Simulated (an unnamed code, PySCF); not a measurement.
# Timings for BHSeF2: PBE, CCSD(T) and more

BHSeF2 has 5 atoms, and is taken here as neutral and with spin multiplicity 1. A run at the CCSD(T)/def2-TZVPP level (155 basis functions) needed 11 s in the unnamed code, on 8 threads of a virtual AMD Turin.

Neighbour distances: B–Se 1.94 Å, B–F 1.32 Å, Se–H 1.47 Å. The geometry need not be a minimum. Single points, computed with the unnamed code. Each one ran with 8 threads of a virtual AMD Turin.

| Method | Basis | Energy (hartree) | Correlation energy (hartree) | HOMO–LUMO gap (eV) | Wall time | Notes |
| --- | --- | --- | --- | --- | --- | --- |
| BLYP-D4 | def2-TZVPP (155 functions) | −2626.95446 | – | – | 1.1 s |  |
| PBE-D4 | def2-TZVPP (155 functions) | −2626.34850 | – | – | 1.1 s |  |
| B97M-V | def2-TZVPP (155 functions) | −2626.43768 | – | – | 2.0 s |  |
| r²SCAN-D4 | def2-TZVPP (155 functions) | −2626.82910 | – | – | 1.4 s |  |
| B3LYP-D4 | def2-TZVPP (155 functions) | −2626.98090 | – | – | 1.3 s |  |
| PBE0-D4 | def2-TZVPP (155 functions) | −2626.42927 | – | 7.77 | 1.3 s |  |
| ωB97M-V | def2-TZVPP (155 functions) | −2626.74473 | – | – | 2.7 s |  |
| PBE-QIDH | def2-TZVPP (155 functions) | −2626.08453 | – | – | 1.9 s | 12 frozen orbitals |
| MP2 | def2-QZVPP (290 functions) | −2625.51685 | −1.22043 | – | 4.4 s | 12 frozen orbitals |
| RPA@PBE | def2-TZVPP (155 functions) | −2625.48499 | −1.30046 | – | 1.8 s | 12 frozen orbitals |
| CCSD(T) | def2-TZVPP (155 functions) | −2625.13968 | −0.90049 | – | 11 s | 12 frozen orbitals |

On like hardware and at like settings, PBE-QIDH/def2-TZVPP took about as long as B97M-V/def2-TZVPP, RPA@PBE/def2-TZVPP about 0.88 times as long and CCSD(T)/def2-TZVPP about 5.5 times as long. A ratio under one can come from fewer iterations or a quieter host. No ratio to B97M-V/def2-TZVPP is drawn for MP2/def2-QZVPP, since the runs differ in settings.

Neighbour distances: B–Se 1.94 Å, B–F 1.32 Å, Se–H 1.47 Å. Single points with forces, run with PySCF 2.14.0. Settings: def2-SVP (79 functions). Hardware for each run: 1 thread of an Intel Xeon at 2.7 GHz.

| Method | Energy (hartree) | Correlation energy (hartree) | HOMO–LUMO gap (eV) | Dipole (D) | Notes |
| --- | --- | --- | --- | --- | --- |
| BLYP | −2626.37441 | – | 5.64 | 1.01 |  |
| HF | −2623.66105 | – | 14.04 | 1.17 |  |
| PBE0 | −2625.86080 | – | 7.91 | 1.10 |  |
| MP2 | −2624.34467 | −0.68362 | – | – | 12 frozen orbitals |

The CCSD(T)/def2-TZVPP run was launched with `dft run in.yaml --threads 8 --pin off --events-out ev --progress --plain --max-ram 19148MiB`.

Each time is the wall time of a single run on a shared host, where other jobs can slow it. The unnamed code was a development build of December 2026, and later builds may differ in speed. Unless noted, its times include a search for a lower state from other starts. Results belong to these settings; their convergence is not shown here.
